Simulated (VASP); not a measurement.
# What PBEsol and HSE06 cost for Al7Si9C9N7

The system is a periodic cell of composition Al7Si9C9N7. A run at the HSE06 level (96 atoms, 1×1×1 k mesh) needed 4.5 min in VASP, on one NVIDIA H100 GPU and 1 MPI rank on an Intel Xeon Platinum 8481C (Sapphire Rapids).

Cell: 96 atoms, space group P1, edges of 9.342, 10.773 and 10.146 Å, angles of 90°, 10.64 Å³ per atom. Single points with forces and stress, run with VASP 6.6.1. Settings: plane waves to 520 eV with PAW (Al, C, N, Si); no spin polarisation.
- PBEsol (1×1×1 shifted mesh; symmetry off): 28 min with 1 MPI rank on an Intel Xeon Platinum 8488C (Sapphire Rapids); gap 0.32 eV, pressure 0.2 GPa, largest force 0.118 eV/Å
- HSE06 (1×1×1 mesh; PRECFOCK = Fast; also fields on a grid): 4.5 min on one NVIDIA H100 GPU and 1 MPI rank on an Intel Xeon Platinum 8481C (Sapphire Rapids); pressure −2.0 GPa, largest force 0.391 eV/Å

No cost ratio is given, since the runs differ in hardware and settings. The time of HSE06 includes a first step with PBE, which took 61 s.

Each step of the HSE06 run was launched with `mpirun -np 1 vasp_gam > vasp.out`.

Each time is the wall time of a single run on a shared host, where other jobs can slow it. Other jobs may have used the GPU too. Gaps are read on the k mesh, which can miss the band edges. The results hold for the settings shown, and need not be converged.
